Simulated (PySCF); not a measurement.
# How long does PBE0 take for C9H12?

C9H12 (SMILES C#CC1C(C)CC12CC2) has 21 atoms, and is taken here as neutral and with spin multiplicity 1. An NMR calculation at the PBE0/6-31G* level (150 basis functions) took 64 s in PySCF, on 1 thread of an Intel Xeon at 2.5 GHz.

Neighbour distances: C–C 1.20 to 1.55 Å, C–H 1.05 to 1.09 Å. NMR calculation, computed with PySCF 2.14.0 (with in-house routines). Settings: 6-31G* (150 functions); density fitting. PBE0 took 64 s on 1 thread of an Intel Xeon at 2.5 GHz. Result: mean C shielding 160.5 ppm, mean H shielding 30.93 ppm, HOMO–LUMO gap 8.74 eV.

Another geometry was used too. Neighbour distances: C–C 1.20 to 1.56 Å, C–H 1.06 to 1.10 Å. NMR calculation, run with PySCF 2.14.0 (with in-house routines). Settings: 6-31G* (150 functions); density fitting. BLYP took 73 s on 1 thread of an Intel Xeon at 2.5 GHz. Result: mean C shielding 151.8 ppm, mean H shielding 30.87 ppm, HOMO–LUMO gap 6.43 eV.

Times are wall-clock times, each measured once on a shared host, where other jobs can slow it. Results belong to these settings; their convergence is not shown here.
